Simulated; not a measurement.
# What PBE and CCSD(T) cost for C2H8O2Si

C2H8O2Si (SMILES CC(O)O[SiH3]) has 13 atoms, and is taken here as neutral and with spin multiplicity 1. A run at the CCSD(T)/def2-TZVPP level (278 basis functions) took 3.7 min, on 4 threads of an Arm Neoverse V2. Every run below took under five minutes.

Neighbour distances include: Si–O 1.64 Å, C–O 1.39 to 1.41 Å, C–C 1.51 Å, Si–H 1.48 to 1.49 Å. Single points, computed with an electronic-structure code. Hardware for each run: 4 threads of an Arm Neoverse V2.

| Method | Basis | Energy (hartree) | Correlation energy (hartree) | HOMO–LUMO gap (eV) | Dipole (D) | Wall time | Notes |
| --- | --- | --- | --- | --- | --- | --- | --- |
| PBE-D4 | def2-TZVPP (278 functions) | −520.68338 | – | 5.90 | 1.21 | 2.6 s | also forces |
| r²SCAN-D4 | def2-TZVPP (278 functions) | −520.95473 | – | 6.70 | 1.25 | 4.9 s | also forces |
| B3LYP-D4 | def2-TZVPP (278 functions) | −521.14761 | – | 7.87 | 1.35 | 5.5 s | also forces |
| PBE0-D4 | def2-TZVPP (278 functions) | −520.72740 | – | 8.32 | – | 3.0 s |  |
| ωB97X-V | def2-TZVPP (278 functions) | −520.98690 | – | 12.78 | – | 8.0 s |  |
| B2PLYP | def2-TZVPP (278 functions) | −520.80947 | – | – | – | 5.5 s | 9 frozen orbitals |
| MP2 | def2-QZVPP (538 functions) | −520.23919 | −1.02085 | – | – | 25 s | 9 frozen orbitals |
| CCSD(T) | def2-TZVPP (278 functions) | −520.22864 | −1.03076 | – | – | 3.7 min | 9 frozen orbitals |

On like hardware and at like settings, r²SCAN-D4/def2-TZVPP took about 1.9 times as long as PBE-D4/def2-TZVPP, and B3LYP-D4/def2-TZVPP about 2.1 times. No ratio to PBE-D4/def2-TZVPP is drawn for the other higher levels, since the runs differ in settings.

The CCSD(T)/def2-TZVPP run was launched with `dft run in.yaml --threads 4 --pin off --events-out ev --progress --plain --max-ram 10444MiB`.

Each time is the wall time of a single run on a shared host, where other jobs can slow it. The program was a development build of December 2026, and later builds may differ in speed. Unless noted, its times include a search for a lower state from other starts. Results belong to these settings; their convergence is not shown here.
